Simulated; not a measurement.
Ti16PtN14 at 3 levels of theory: results, times and hardware

The system is a supercell of composition Ti16PtN14. A run at the r²SCAN level (31 atoms, 3×3×3 k mesh) finished in 16 s, on 8 threads of an Intel Xeon 6975P-C (Granite Rapids). Every run below took under a minute.

Cell: 31 atoms, edges of 7.355 Å, angles of 109.5°, 9.88 Å³ per atom. Single points with forces, run with an electronic-structure code. Settings: a 3×3×3 k mesh; no spin polarisation. Each run used 8 threads of an Intel Xeon 6975P-C (Granite Rapids).

Method  Basis                         Gap (eV)  Largest force (eV/Å)  Wall time
LDA     PAW (an earlier set), 420 eV  none      0.338                 8.1 s
PBEsol  PAW (an earlier set), 420 eV  none      0.175                 8.2 s
r²SCAN  PAW (an earlier set), 500 eV  none      0.178                 16 s

No ratio to LDA is drawn for r²SCAN, since the runs differ in settings.

The r²SCAN run was launched with:
    dft run input.yaml --threads 8 --pin off --max-ram 19783MiB --backend cpu --events-out ev --progress --plain --runs-dir out

Times are wall-clock times, each measured once on a shared host, where other jobs can slow it. The program was a development build of December 2026, and later builds may differ in speed. The results hold for the settings shown, and need not be converged.
